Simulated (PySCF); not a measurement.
# What KT3 and PBE0 cost for C5H9NO

C5H9NO (SMILES CC(C)(C)N=C=O) has 16 atoms, and is taken here as neutral and with spin multiplicity 1. An NMR calculation at the PBE0/pcSseg-2 level (378 basis functions) took 94 s in PySCF, on 1 thread of an AMD EPYC 7R43 (Zen 3). Every run below took under five minutes.

Neighbour distances: C–O 1.17 Å, C–N 1.20 to 1.45 Å, C–C 1.52 Å, C–H 1.09 Å. NMR calculations, run with PySCF 2.14.0 (with in-house routines). Settings: pcSseg-2 (378 functions); density fitting. Each one ran with 1 thread of an AMD EPYC 7R43 (Zen 3).

| Method | Mean C shielding (ppm) | Mean H shielding (ppm) | HOMO–LUMO gap (eV) | Wall time | Notes |
| --- | --- | --- | --- | --- | --- |
| KT3 | 127.1 | 30.34 | 5.95 | 2.1 min |  |
| B97-2 | 127.4 | 30.35 | 7.86 | 75 s |  |
| PBE0 | 127.4 | 30.24 | 8.10 | 94 s | also field gradients and fields on a grid |
| ωB97X-D | 127.0 | 30.34 | 11.66 | 1.9 min |  |

On like hardware and at like settings, ωB97X-D took about 0.87 times as long as KT3. A ratio under one can come from fewer iterations or a quieter host. No ratio to KT3 is drawn for PBE0, since the runs differ in settings.

Times are wall-clock times, each measured once on a shared host, where other jobs can slow it. Results belong to these settings; their convergence is not shown here.
